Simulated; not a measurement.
How long does CCSD(T) take for C4H6F4?

C4H6F4 has 14 atoms, and is taken here with a charge of +1 and with spin multiplicity 2. A run at the CCSD(T)/def2-TZVPP level (332 basis functions) needed 3.4 min, on one NVIDIA H100 GPU and 2 threads of an AMD EPYC 7R13 (Zen 3).

Neighbour distances: C–F 1.35 to 1.39 Å, C–C 1.51 to 1.53 Å, C–H 1.09 Å. Single points, computed with an electronic-structure code. Settings: unrestricted. Each run used one NVIDIA H100 GPU and 2 threads of an AMD EPYC 7R13 (Zen 3).

Method     Basis                       Energy (hartree)  Correlation energy (hartree)  Wall time  Notes
PBE-D4     def2-TZVPP (332 functions)  −554.67474        –                             11 s
r²SCAN-D4  def2-TZVPP (332 functions)  −554.98890        –                             13 s
B3LYP-D4   def2-TZVPP (332 functions)  −555.24168        –                             11 s
PBE0-D4    def2-TZVPP (332 functions)  −554.66520        –                             14 s
ωB97M-V    def2-TZVPP (332 functions)  −555.04825        –                             17 s
B2PLYP     def2-TZVPP (332 functions)  −554.86255        –                             17 s       8 frozen orbitals
MP2        def2-QZVPP (636 functions)  −554.33290        −1.80200                      25 s       8 frozen orbitals
CCSD(T)    def2-TZVPP (332 functions)  −554.26779        −1.76096                      3.4 min    8 frozen orbitals

No ratio to PBE-D4/def2-TZVPP is drawn for the higher levels, because of different settings or searches for a lower state.

The CCSD(T)/def2-TZVPP run was launched with:
    dft run in.yaml --threads 2 --pin off --events-out ev --progress --plain --max-ram 32768MiB --backend cuda --devices 0, --max-vram 18GiB

Times are wall-clock times, each measured once on a host shared with other jobs, which makes it rough. Other jobs may have used the GPU too. The times of the program are those of a development build of December 2026. Unless noted, its times include a search for a lower state from other starts. The results hold for the settings shown, and need not be converged.
